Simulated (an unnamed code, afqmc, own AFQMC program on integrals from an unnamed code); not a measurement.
# WNH3: results and run times by method

WNH3 has 5 atoms, and is taken here with a charge of +1 and with spin multiplicity 6, which need not be its ground state. A run at the CCSDT(Q)/def2-SVP level (61 basis functions) needed 10 s in the unnamed code, on one NVIDIA H100 GPU and 2 threads of an AMD EPYC 7R13 (Zen 3).

Neighbour distances: W–N 2.16 Å, N–H 1.02 Å. Single points, run with the unnamed code. Settings: def2-SVP (61 functions); unrestricted; core potential.

| Method | Energy (hartree) | Correlation energy (hartree) | Wall time | Hardware | Notes |
| --- | --- | --- | --- | --- | --- |
| PBE | −123.22119 | – | 1.6 s | 1 thread, AMD EPYC 7R13 (Zen 3) |  |
| r²SCAN | −123.27349 | – | 3.0 s | 1 thread, AMD EPYC 7R13 (Zen 3) | also forces |
| HF | −122.33390 | – | 0.83 s | 1 thread, AMD EPYC 7R13 (Zen 3) |  |
| B3LYP | −123.27840 | – | 2.1 s | 1 thread, AMD EPYC 7R13 (Zen 3) |  |
| HSE06 | −123.18934 | – | 2.2 s | 1 thread, AMD EPYC 7R13 (Zen 3) |  |
| ωB97M-V | −123.13710 | – | 9.0 s | 1 thread, AMD EPYC 7R13 (Zen 3) | also forces |
| B2PLYP | −122.99465 | – | 2.2 s | 1 thread, AMD EPYC 7R13 (Zen 3) | 5 frozen orbitals |
| RPA@PBE | −122.73432 | −0.42166 | 2.2 s | 1 thread, AMD EPYC 7R13 (Zen 3) | 5 frozen orbitals |
| CCSD(T) | −122.59792 | −0.26402 | 14 s | 1 thread, AMD EPYC 7R13 (Zen 3) | 5 frozen orbitals; also forces |
| CCSDT(Q) | −122.59872 | −0.26482 | 10 s | 1 × NVIDIA H100 + 2 threads, AMD EPYC 7R13 (Zen 3) | 5 frozen orbitals |

No ratio to PBE is drawn for the higher levels, because of different hardware or settings or searches for a lower state. CCSDT(Q) lies 0.80 millihartree below CCSD(T).

Another geometry was used too. Neighbour distances: W–N 2.13 Å, N–H 1.02 Å. Single point, computed with afqmc (an in-house AFQMC program). Settings: def2-TZVP (89 functions); unrestricted; 13 correlated electrons; integrals made beforehand. AFQMC/CISD (phaseless, with the CISD trial state; statistical error 0.20 millihartree) result: energy −122.71601 hartree.

The CCSDT(Q)/def2-SVP run was launched with `dft run in.yaml --threads 2 --pin off --events-out ev --progress --plain --max-ram 16896MiB --backend cuda --devices 0, --max-vram 18GiB`.

Each time is the wall time of a single run on a shared host, where other jobs can slow it. Other jobs may have used the GPU too. The times of the unnamed code are those of a development build of December 2026. Unless noted, its times include a search for a lower state from other starts. Results belong to these settings; their convergence is not shown here.
